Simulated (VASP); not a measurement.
# What PBE and r²SCAN cost for BaGaBSiH

The system is a supercell of composition BaGaBSiH. A run at the r²SCAN level (5 atoms, 5×5×3 shifted k mesh) finished in 4.5 min in VASP, with 1 MPI rank on an Intel Xeon Platinum 8375C (Ice Lake). Every run below took under five minutes.

Cell: 5 atoms, edges of 4.667, 4.494 and 5.623 Å, angles of 89.3°, 90.3° and 121.5°, 20.11 Å³ per atom. Single point with forces and stress, computed with VASP 6.6.1. Settings: plane waves to 460 eV with PAW (B, Ba_sv, Ga_d, H, Si); a 5×5×3 shifted k mesh; no spin polarisation. r²SCAN took 4.5 min with 1 MPI rank on an Intel Xeon Platinum 8375C (Ice Lake). Result: no gap, pressure 0.1 GPa, largest force 2.839 eV/Å.

The forces show that the atoms are well away from equilibrium. The time of r²SCAN includes a first step with PBE, which took 76 s.

Another structure of this composition: 5 atoms, edges of 4.477, 4.468 and 5.420 Å, angles of 90.3°, 89.1° and 120.3°, 18.71 Å³ per atom. Single point with forces and stress, run with VASP 6.6.1. Settings: plane waves to 420 eV with PAW (B, Ba_sv, Ga_d, H, Si); a 4×4×3 k mesh; no spin polarisation; symmetry off. PBE took 31 s with 1 MPI rank on an AMD EPYC 7R13 (Zen 3). Result: no gap, pressure 7.9 GPa, largest force 4.288 eV/Å.

The forces show that the atoms are well away from equilibrium.

Each step of the r²SCAN run was launched with `mpirun -np 1 vasp_std > vasp.out`.

Times are wall-clock times, each measured once on a host shared with other jobs, which makes it rough. Results belong to these settings; their convergence is not shown here.
